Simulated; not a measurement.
# How long does r²SCAN take for Y3Au2?

The system is a crystal of composition Y3Au2. A relaxation of cell and atoms at the r²SCAN level (10 atoms, 4×4×8 k mesh) took 59 s, on 4 threads of an AMD EPYC 9R14 (Zen 4). Every run below took under five minutes.

Starting cell: 10 atoms, space group P4/mbm, edges of 8.059, 8.059 and 3.907 Å, angles of 90°, 25.37 Å³ per atom. Relaxations of cell and atoms, run with an electronic-structure code. Settings: no spin polarisation.
- PBE (plane waves to 420 eV with PAW; 6×6×10 mesh): 3.0 min on 1 thread of an Intel Xeon Platinum 8559C (Emerald Rapids); relaxed volume 25.52 Å³/atom, no gap
- r²SCAN (plane waves to 500 eV with PAW (an earlier set); 4×4×8 mesh): 59 s on 4 threads of an AMD EPYC 9R14 (Zen 4); relaxed volume 25.32 Å³/atom, no gap

No ratio is drawn from the two times, since the runs differ in hardware and settings.

The r²SCAN run was launched with `dft run input.yaml --threads 4 --pin off --max-ram 10240MiB --backend cpu --events-out ev --progress --plain --runs-dir out`.

Times are wall-clock times, each measured once on a host shared with other jobs, which makes it rough. The program was a development build of December 2026, and later builds may differ in speed. Results belong to these settings; their convergence is not shown here.
